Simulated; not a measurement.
# Timings for C2H8ClNSi: PBE, CCSD(T) and more

C2H8ClNSi (SMILES CN[SiH2]CCl) has 13 atoms, and is taken here as neutral and with spin multiplicity 1. A run at the CCSD(T)/def2-TZVPP level (289 basis functions) took 4.4 min, on 4 threads of an Arm Neoverse V1.

Neighbour distances include: C–Cl 1.79 Å, Si–N 1.71 Å, Si–C 1.89 Å, C–N 1.45 Å. Single points, run with an electronic-structure code. Hardware for each run: 4 threads of an Arm Neoverse V1.

| Method | Basis | Energy (hartree) | Correlation energy (hartree) | HOMO–LUMO gap (eV) | Dipole (D) | Wall time | Notes |
| --- | --- | --- | --- | --- | --- | --- | --- |
| PBE-D4 | def2-TZVPP (289 functions) | −885.05451 | – | 4.99 | 1.36 | 3.4 s | also forces |
| r²SCAN-D4 | def2-TZVPP (289 functions) | −885.43119 | – | 5.58 | 1.43 | 6.0 s | also forces |
| B3LYP-D4 | def2-TZVPP (289 functions) | −885.62983 | – | 6.89 | 1.40 | 6.5 s | also forces |
| PBE0-D4 | def2-TZVPP (289 functions) | −885.14002 | – | 7.36 | – | 4.0 s |  |
| ωB97X-V | def2-TZVPP (289 functions) | −885.41743 | – | 11.87 | – | 10 s |  |
| B2PLYP | def2-TZVPP (289 functions) | −885.19568 | – | – | – | 7.5 s | 13 frozen orbitals |
| MP2 | def2-QZVPP (551 functions) | −884.34787 | −0.94400 | – | – | 32 s | 13 frozen orbitals |
| CCSD(T) | def2-TZVPP (289 functions) | −884.35098 | −0.97581 | – | – | 4.4 min | 13 frozen orbitals |

On like hardware and at like settings, r²SCAN-D4/def2-TZVPP took about 1.8 times as long as PBE-D4/def2-TZVPP, and B3LYP-D4/def2-TZVPP about 1.9 times. No ratio to PBE-D4/def2-TZVPP is drawn for the other higher levels, since the runs differ in settings.

The CCSD(T)/def2-TZVPP run was launched with `dft run in.yaml --threads 4 --pin off --events-out ev --progress --plain --max-ram 10444MiB`.

Times are wall-clock times, each measured once on a host shared with other jobs, which makes it rough. The program was a development build of December 2026, and later builds may differ in speed. Unless noted, its times include a search for a lower state from other starts. Results belong to these settings; their convergence is not shown here.
